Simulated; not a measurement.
# C8H24Al2N2: results and run times by method

C8H24Al2N2 has 36 atoms, and is taken here with a charge of +1 and with spin multiplicity 2. A run at the PBE0-D4/def2-SVP level (296 basis functions) took 22 s, on 4 threads of an Arm Neoverse V2. Every run below took under a minute.

Neighbour distances include: Al–Al 2.84 Å, Al–N 1.97 to 1.98 Å, Al–C 1.98 Å, C–C 1.54 Å. Single points, computed with an electronic-structure code. Settings: def2-SVP (296 functions); unrestricted; no search from other starts. Hardware for each run: 4 threads of an Arm Neoverse V2.

| Method | Energy (hartree) | Wall time | Notes |
| --- | --- | --- | --- |
| PBE-D4 | −912.24589 | 14 s | started from an earlier run |
| PBE0-D4 | −912.35940 | 22 s |  |

No cost ratio is given, since the runs differ in settings.

The PBE0-D4 run was launched with `dft run in.yaml --threads 4 --pin off --events-out ev --progress --plain --max-ram 6963MiB`.

Each time is the wall time of a single run on a shared host, where other jobs can slow it. The times of the program are those of a development build of December 2026. Results belong to these settings; their convergence is not shown here.
